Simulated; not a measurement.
C3H4BLi at 2 levels of theory: results, times and hardware

C3H4BLi has 9 atoms, and is taken here as neutral and with spin multiplicity 1. A run at the r²SCAN-D4/def2-SVP level (85 basis functions) finished in 9.7 s, on 2 threads of an AMD EPYC (Zen 3).

Neighbour distances include: C–C 1.27 to 1.30 Å, B–C 1.37 Å, Li–C 2.17 to 2.28 Å, C–H 1.08 Å. Single points, run with an electronic-structure code. Hardware for each run: 2 threads of an AMD EPYC (Zen 3).

Method     Basis                    Energy (hartree)  Wall time  Notes
r²SCAN-D4  def2-SVP (85 functions)  −148.71979        9.7 s      no search from other starts
HF         STO-3G (29 functions)    −146.05254        0.86 s

No cost ratio is given, since the runs differ in settings.

The r²SCAN-D4/def2-SVP run was launched with:
    dft run input.yaml --threads 2 --pin off --max-ram 4350MiB --events-out events.jsonl --progress --plain --runs-dir runs

Times are wall-clock times, each measured once on a shared host, where other jobs can slow it. The program was a development build of December 2026, and later builds may differ in speed. Unless noted, its times include a search for a lower state from other starts. The results hold for the settings shown, and need not be converged.
